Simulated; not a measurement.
# Timings for CH3Se: PBE, CCSD(T) and more

CH3Se has 5 atoms, and is taken here with a charge of −1 and with spin multiplicity 1. A run at the CCSD(T)/def2-TZVPPD level (145 basis functions) took 9.0 s, on 2 threads of an Arm Neoverse V1. Every run below took under a minute.

Neighbour distances: C–Se 1.90 Å, Se–H 1.54 Å, C–H 1.10 Å. Single points, run with an electronic-structure code. Settings: def2-TZVPPD (145 functions). Each one ran with 2 threads of an Arm Neoverse V1.

| Method | Energy (hartree) | Correlation energy (hartree) | HOMO–LUMO gap (eV) | Wall time | Notes |
| --- | --- | --- | --- | --- | --- |
| PBE-D4 | −2441.02609 | – | – | 1.3 s |  |
| r²SCAN-D4 | −2441.40045 | – | – | 3.1 s |  |
| B3LYP-D4 | −2441.48621 | – | – | 2.0 s |  |
| PBE0-D4 | −2441.10428 | – | 3.33 | 1.8 s |  |
| ωB97M-V | −2441.27322 | – | – | 6.5 s |  |
| CCSD(T) | −2439.91531 | −0.51493 | – | 9.0 s | 10 frozen orbitals |

At the same numerical settings on the same kind of machine, r²SCAN-D4 took about 2.4 times as long as PBE-D4, ωB97M-V about 5.0 times and CCSD(T) about 6.9 times. The highest filled level lies above zero in at least one run, where the extra charge is then held only by the finite basis.

Neighbour distances at the start: C–Se 1.91 Å, Se–H 1.49 Å, C–H 1.11 Å. Geometry optimisations, computed with an electronic-structure code.

| Method | Basis | Energy (hartree) | Wall time | Hardware |
| --- | --- | --- | --- | --- |
| r²SCAN-D4 | def2-TZVP (97 functions) | −2441.39058 | 9.9 s | 2 threads, Intel Xeon Platinum 8488C (Sapphire Rapids) |
| PBE0-D4 | def2-TZVPD (121 functions) | −2441.09985 | 15 s | 2 threads, Arm Neoverse V1 |

No ratio is drawn from the two times, since the runs differ in hardware and settings.

The CCSD(T)/def2-TZVPPD run was launched with `dft run in.yaml --threads 2 --pin off --events-out ev --progress --plain --max-ram 4352MiB`.

Times are wall-clock times, each measured once on a host shared with other jobs, which makes it rough. The program was a development build of December 2026, and later builds may differ in speed. Unless noted, its times include a search for a lower state from other starts. The results hold for the settings shown, and need not be converged.
